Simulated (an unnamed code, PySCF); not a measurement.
# Timings for C4H5B: PBE, MP2 and more

C4H5B (SMILES C#CBC=C) has 10 atoms, and is taken here as neutral and with spin multiplicity 1. A run at the MP2/def2-TZVPP level (225 basis functions) took 9.0 s in the unnamed code, on 2 threads of an Intel Xeon at 2.5 GHz (Skylake/Cascade Lake).

Neighbour distances: C–C 1.23 to 1.36 Å, B–C 1.52 to 1.55 Å, C–H 1.08 to 1.10 Å, B–H 1.22 Å. Single points, computed with the unnamed code. Each run used 2 threads of an Intel Xeon at 2.5 GHz (Skylake/Cascade Lake).

| Method | Basis | Energy (hartree) | Correlation energy (hartree) | HOMO–LUMO gap (eV) | Dipole (D) | Wall time | Notes |
| --- | --- | --- | --- | --- | --- | --- | --- |
| PBE0 | def2-TZVPD (230 functions) | −180.01767 | – | 5.39 | 0.80 | 12 s | also forces |
| MP2 | def2-TZVPP (225 functions) | −179.76722 | −0.71599 | – | – | 9.0 s | 5 frozen orbitals |
| CCSD(T) | def2-SVP (95 functions) | −179.51677 | −0.66397 | – | – | 8.7 s | 5 frozen orbitals |

No ratio to PBE0/def2-TZVPD is drawn for MP2/def2-TZVPP or CCSD(T)/def2-SVP, since the runs differ in settings.

Another geometry was used too. Neighbour distances: C–C 1.22 to 1.35 Å, B–C 1.52 to 1.55 Å, C–H 1.08 to 1.10 Å, B–H 1.21 Å. NMR calculations, run with PySCF 2.14.0 (with in-house routines). Settings: pcSseg-2 (250 functions); density fitting. Each run used 1 thread of an Arm Neoverse V1.

| Method | Mean C shielding (ppm) | Mean H shielding (ppm) | HOMO–LUMO gap (eV) |
| --- | --- | --- | --- |
| PBE | 42.4 | 24.77 | 3.37 |
| PBE0 | 48.0 | 24.88 | 5.50 |

Another geometry was used too. Neighbour distances: C–C 1.21 to 1.33 Å, B–C 1.50 to 1.55 Å, C–H 1.05 to 1.09 Å, B–H 1.17 Å. Single point, computed with the unnamed code. Settings: def2-SVP (95 functions); no search from other starts. r²SCAN-D4 took 2.7 s on 2 threads of an Intel Xeon at 2.5 GHz (Skylake/Cascade Lake). Result: energy −179.93422 hartree.

The MP2/def2-TZVPP run was launched with `dft run input.yaml --threads 2 --pin off --max-ram 4350MiB --events-out events.jsonl --progress --plain --runs-dir runs`.

Times are wall-clock times, each measured once on a shared host, where other jobs can slow it. The unnamed code was a development build of December 2026, and later builds may differ in speed. Unless noted, its times include a search for a lower state from other starts. Results belong to these settings; their convergence is not shown here.
